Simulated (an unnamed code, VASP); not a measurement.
How long does HSE06 take for HBr?

The system is HBr in a periodic box. A run at the HSE06-D3(BJ) level (2 atoms, 1×1×1 k mesh) finished in 4.7 s in the unnamed code, on one NVIDIA H100 GPU and 2 threads of an AMD EPYC 7R13 (Zen 3).

Cell: 2 atoms, edges of 11.702, 12.202 and 12.702 Å, angles of 90°. Single points, run with the unnamed code. Settings: a 1×1×1 k mesh; no spin polarisation. Hardware for each run: one NVIDIA H100 GPU and 2 threads of an AMD EPYC 7R13 (Zen 3).

Method        Basis        Gap (eV)  Largest force (eV/Å)  Wall time  Notes
LDA           PAW, 420 eV  5.94      0.041                 2.5 s      also forces
PBE           PAW, 420 eV  5.90      0.016                 2.4 s      also forces
r²SCAN        PAW, 500 eV  6.71      0.327                 3.8 s      also forces
HSE06-D3(BJ)  PAW, 420 eV  7.25      –                     4.7 s

No ratio to PBE is drawn for r²SCAN or HSE06-D3(BJ), since the runs differ in settings. The gap is 1.35 eV wider with HSE06-D3(BJ) than with PBE.

The cell is the same as above. Single points with forces and stress, computed with VASP 6.6.1. Settings: a 1×1×1 k mesh; no spin polarisation. Each run used 1 MPI rank on an Intel Xeon Platinum 8259CL (Cascade Lake).

Method        Basis                Gap (eV)  Largest force (eV/Å)
PBE           PAW (Br, H), 400 eV  5.90      0.018
r²SCAN        PAW (Br, H), 440 eV  6.71      0.295
HSE06-D3(BJ)  PAW (Br, H), 400 eV  7.26      0.331

The gap is 1.36 eV wider with HSE06-D3(BJ) than with PBE.

Each step of the HSE06-D3(BJ) (VASP) run was launched with:
    mpirun -np 1 vasp_gam > vasp.out

Each time is the wall time of a single run on a host shared with other jobs, which makes it rough. Other jobs may have used the GPU too. The unnamed code was a development build of December 2026, and later builds may differ in speed. Gaps lie between the cell's highest filled and lowest empty level on the k mesh. The results hold for the settings shown, and need not be converged.
